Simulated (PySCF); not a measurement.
# Timings for PbH5: PBE, PBE0 and more

PbH5 has 6 atoms, and is taken here with a charge of −1 and with spin multiplicity 1. A run at the PBE0 level (51 basis functions) needed 1.7 s in PySCF, on 2 threads of an AMD EPYC 7R43 (Zen 3), building on an earlier run. Every run below took under ten seconds.

Neighbour distances: Pb–H 1.87 to 1.98 Å. Single points with forces, computed with PySCF 2.14.0. Settings: Pb def2-SVP with ECP60, H def2-SVP (51 functions); density fitting; started from an earlier run. Hardware for each run: 2 threads of an AMD EPYC 7R43 (Zen 3).

| Method | Energy (hartree) | HOMO–LUMO gap (eV) | Wall time |
| --- | --- | --- | --- |
| PBE | −195.75404 | 2.53 | 2.1 s |
| revPBE | −195.81917 | 2.57 | 2.0 s |
| TPSS | −195.69929 | 2.78 | 2.9 s |
| PBE0 | −195.72857 | 4.28 | 1.7 s |

No ratio to PBE is drawn for TPSS or PBE0, because of a start from an earlier run. The highest filled level lies above zero in at least one run, where the extra charge is then held only by the finite basis.

The PBE0 run was launched with `OMP_NUM_THREADS=2 python run.py`.

Times are wall-clock times, each measured once on a host shared with other jobs, which makes it rough. Results belong to these settings; their convergence is not shown here.
